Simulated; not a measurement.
# The cost of calculations on CuGa2

The system is a crystal of composition CuGa2. A relaxation of cell and atoms at the r²SCAN level (3 atoms, 16×16×8 k mesh) needed 3.8 min, on 1 thread of an Arm Neoverse V1. Every run below took under five minutes.

Starting cell: 3 atoms, space group P4/mmm, edges of 2.935, 2.935 and 5.623 Å, angles of 90°, 16.14 Å³ per atom. Relaxations of cell and atoms, computed with an electronic-structure code. Settings: a 16×16×8 k mesh; no spin polarisation.
- PBE (plane waves to 420 eV with PAW): 3.9 min on 1 thread of an Intel Xeon at 2.5 GHz (Skylake/Cascade Lake); relaxed volume 15.96 Å³/atom, no gap
- r²SCAN (plane waves to 500 eV with PAW): 3.8 min on 1 thread of an Arm Neoverse V1; relaxed volume 15.20 Å³/atom, no gap

No cost ratio is given, since the runs differ in hardware and settings.

The r²SCAN run was launched with `dft run input.yaml --threads 1 --pin off --max-ram 2560MiB --backend cpu --events-out ev --progress --plain --runs-dir out`.

Each time is the wall time of a single run on a shared host, where other jobs can slow it. The program was a development build of December 2026, and later builds may differ in speed. Results belong to these settings; their convergence is not shown here.
